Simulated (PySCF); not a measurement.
# C5H7F3O: results and run times by method

C5H7F3O (SMILES O=C(CCF)CC(F)F) has 16 atoms, and is taken here as neutral and with spin multiplicity 1. A run at the B3LYP/def2-SVP level (161 basis functions) took 7.8 s in PySCF, on 1 thread of an Intel Xeon 6975P-C (Granite Rapids). Every run below took under a minute.

Neighbour distances: C–F 1.35 to 1.37 Å, C–O 1.20 Å, C–C 1.51 to 1.53 Å, C–H 1.09 to 1.10 Å. Single point, computed with PySCF 2.14.0 (with in-house routines). Settings: def2-SVP (161 functions); density fitting; continuum solvent, chloroform. B3LYP took 7.8 s on 1 thread of an Intel Xeon 6975P-C (Granite Rapids). Result: energy −569.06622 hartree, HOMO–LUMO gap 6.38 eV, dipole 4.01 D.

The geometry is the same as above. NMR calculation, run with PySCF 2.14.0 (with in-house routines). Settings: pcSseg-1 (188 functions); density fitting; continuum solvent, chloroform. KT3 took 16 s on 1 thread of an Intel Xeon 6975P-C (Granite Rapids). Result: mean C shielding 83.0 ppm, mean H shielding 27.54 ppm, HOMO–LUMO gap 4.35 eV.

Times are wall-clock times, each measured once on a shared host, where other jobs can slow it. The results hold for the settings shown, and need not be converged.
